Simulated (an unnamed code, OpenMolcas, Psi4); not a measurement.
InCl2F at 14 levels of theory: results, times and hardware

InCl2F (SMILES [F][In]([Cl])[Cl]) has 4 atoms, and is taken here as neutral and with spin multiplicity 3, which need not be its ground state. A run at the CCSD(T)/def2-SVP level (76 basis functions) took 80 s in the unnamed code, on 1 thread of an Arm Neoverse V2.

Neighbour distances: In–Cl 2.29 Å, In–F 1.93 Å. Single points, run with the unnamed code. Settings: def2-SVP (76 functions); unrestricted; core potential. Hardware for each run: 1 thread of an Arm Neoverse V2.

Method    Energy (hartree)  Correlation energy (hartree)  Wall time  Notes
BLYP      −1209.90073       –                             41 s
PBE       −1209.49039       –                             37 s
HF        −1207.20258       –                             17 s
B3LYP     −1210.03576       –                             52 s
HSE06     −1209.52371       –                             53 s
ωB97M-V   −1209.80646       –                             3.6 min
PBE-QIDH  −1209.00453       –                             38 s       15 frozen orbitals
MP2       −1207.71314       −0.51056                      21 s       15 frozen orbitals
RPA@PBE   −1208.02712       −0.93177                      56 s       15 frozen orbitals
CCSD(T)   −1207.75861       −0.55603                      80 s       15 frozen orbitals

No ratio to PBE is drawn for the higher levels, because of different settings or searches for a lower state. MP2 gives 92 % of the correlation energy of CCSD(T).

The geometry is the same as above. Single points, computed with Psi4 1.11. Settings: def2-SVP (76 functions); unrestricted; core potential.

Method  Energy (hartree)  Correlation energy (hartree)  Dipole (D)  Hardware                                             Notes
BLYP    −1209.90074       –                             1.70        1 thread, Intel Xeon 6975P-C (Granite Rapids)
TPSS    −1209.92715       –                             1.72        1 thread, Intel Xeon 6975P-C (Granite Rapids)        also forces
HF      −1207.20258       –                             6.47        1 thread, Intel Xeon 6975P-C (Granite Rapids)
PBE0    −1209.54305       –                             2.70        1 thread, Intel Xeon 6975P-C (Granite Rapids)
B2PLYP  −1209.29137       –                             –           1 thread, Intel Xeon Platinum 8259CL (Cascade Lake)  15 frozen orbitals; density fitting for correlation
MP2     −1207.71313       −0.51056                      –           1 thread, Intel Xeon 6975P-C (Granite Rapids)        15 frozen orbitals

The geometry is the same as above. Single points, computed with OpenMolcas 26.06. Settings: def2-SVP (76 functions); core potential. Each one ran with 1 thread of an Intel Xeon Platinum 8259CL (Cascade Lake).

Method   Energy (hartree)  Dipole (D)  Notes
PBE      −1209.49039       1.59        unrestricted
r²SCAN   −1209.92423       1.75        unrestricted
HF       −1207.18093       2.89        unrestricted
PBE0     −1209.54304       2.70        unrestricted
CCSD(T)  −1207.75976       –           15 frozen orbitals; restricted open-shell

The CCSD(T) (unnamed code) run was launched with:
    dft run in.yaml --threads 1 --pin off --max-ram 3480MiB --events-out events.jsonl --progress --plain --runs-dir runs

Times are wall-clock times, each measured once on a shared host, where other jobs can slow it. The unnamed code was a development build of December 2026, and later builds may differ in speed. Unless noted, its times include a search for a lower state from other starts. Results belong to these settings; their convergence is not shown here.
